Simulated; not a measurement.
What r²SCAN and PBE0 cost for C3H10BGa

C3H10BGa (SMILES B[CH2][Ga]([CH3])[CH3]) has 15 atoms, and is taken here as neutral and with spin multiplicity 3, which need not be its ground state. A run at the PBE0/def2-SVPD level (198 basis functions) took 12 s, on 2 threads of an Intel Xeon 6975P-C (Granite Rapids). Every run below took under a minute.

Neighbour distances: Ga–C 1.96 to 2.03 Å, B–C 1.51 Å, C–H 1.10 Å, B–H 1.21 Å. Single point, computed with an electronic-structure code. Settings: def2-SVPD (198 functions); unrestricted. PBE0 took 12 s on 2 threads of an Intel Xeon 6975P-C (Granite Rapids). Result: energy −2069.09599 hartree.

Another geometry was used too. Neighbour distances: Ga–C 2.05 to 2.09 Å, B–C 1.53 Å, C–H 1.09 Å, B–H 1.17 to 1.18 Å. Single point, computed with an electronic-structure code. Settings: def2-SVP (138 functions); unrestricted; no search from other starts. r²SCAN-D4 took 3.9 s on 2 threads of an Intel Xeon 6975P-C (Granite Rapids). Result: energy −2069.42611 hartree.

The PBE0/def2-SVPD run was launched with:
    dft run input.yaml --threads 2 --pin off --max-ram 5220MiB --events-out events.jsonl --progress --plain --runs-dir runs

Each time is the wall time of a single run on a host shared with other jobs, which makes it rough. The program was a development build of December 2026, and later builds may differ in speed. Unless noted, its times include a search for a lower state from other starts. The results hold for the settings shown, and need not be converged.
